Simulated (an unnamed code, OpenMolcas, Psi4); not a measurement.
# Timings for CH3BCl: PBE, CCSD(T) and more

CH3BCl (SMILES C[B]Cl) has 6 atoms, and is taken here as neutral and with spin multiplicity 4, which need not be its ground state. A run at the CCSD(T)/aug-cc-pVDZ level (100 basis functions) finished in 2.6 min in the unnamed code, on 1 thread of an Intel Xeon Platinum 8259CL (Cascade Lake).

Neighbour distances: B–Cl 1.73 Å, B–C 1.54 Å, C–H 1.09 to 1.10 Å. Single points, run with the unnamed code. Settings: aug-cc-pVDZ (100 functions); unrestricted. Hardware for each run: 1 thread of an Intel Xeon Platinum 8259CL (Cascade Lake).

| Method | Energy (hartree) | Correlation energy (hartree) | Wall time | Notes |
| --- | --- | --- | --- | --- |
| PBE | −524.43871 | – | 24 s |  |
| SVWN5 | −522.56470 | – | 14 s |  |
| r²SCAN | −524.65639 | – | 30 s |  |
| HF | −523.57830 | – | 21 s |  |
| B3LYP | −524.73642 | – | 29 s |  |
| PBE0 | −524.48376 | – | 30 s |  |
| ωB97M-V | −524.63723 | – | 3.0 min |  |
| B2PLYP | −524.48787 | – | 52 s | 7 frozen orbitals |
| MP2 | −523.91152 | −0.33322 | 29 s | 7 frozen orbitals |
| RPA@PBE | −524.16592 | −0.62887 | 41 s | 7 frozen orbitals |
| CCSD(T) | −523.97123 | −0.39294 | 2.6 min | 7 frozen orbitals |

No ratio to PBE is drawn for the higher levels, because of different settings or searches for a lower state. MP2 gives 85 % of the correlation energy of CCSD(T). The T1 diagnostic reaches 0.061, so coupled cluster is less dependable here than usual.

The geometry is the same as above. Single points, run with Psi4 1.11. Settings: aug-cc-pVDZ (100 functions); unrestricted.

| Method | Energy (hartree) | Correlation energy (hartree) | Dipole (D) | Notes |
| --- | --- | --- | --- | --- |
| revPBE | −524.62784 | – | 1.76 | also forces |
| TPSS | −524.76373 | – | 1.75 | also forces |
| HF | −523.57830 | – | 3.10 |  |
| PBE0 | −524.48376 | – | 1.73 | also forces |
| DSD-PBEP86 | −524.21444 | – | – | 7 frozen orbitals; density fitting for correlation |
| MP2 | −523.91152 | −0.33322 | – | 7 frozen orbitals |
| MP3 | −523.94869 | −0.37039 | – | 7 frozen orbitals |
| CCSD | −523.95818 | −0.37989 | – | 7 frozen orbitals |

MP2 gives 88 % of the correlation energy of CCSD. The T1 diagnostic reaches 0.086, so coupled cluster is less dependable here than usual.

The geometry is the same as above. Single points, computed with OpenMolcas 26.06. Settings: aug-cc-pVDZ (100 functions); unrestricted. Hardware for each run: 1 thread of an Intel Xeon 6975P-C (Granite Rapids).

| Method | Energy (hartree) | Dipole (D) |
| --- | --- | --- |
| PBE | −524.43871 | 1.78 |
| r²SCAN | −524.65641 | 1.79 |
| HF | −523.57830 | 3.10 |
| PBE0 | −524.48376 | 1.73 |

The CCSD(T) run was launched with `dft run in.yaml --threads 1 --pin off --max-ram 3480MiB --events-out events.jsonl --progress --plain --runs-dir runs`.

Times are wall-clock times, each measured once on a shared host, where other jobs can slow it. The times of the unnamed code are those of a development build of December 2026. Unless noted, its times include a search for a lower state from other starts. Results belong to these settings; their convergence is not shown here.
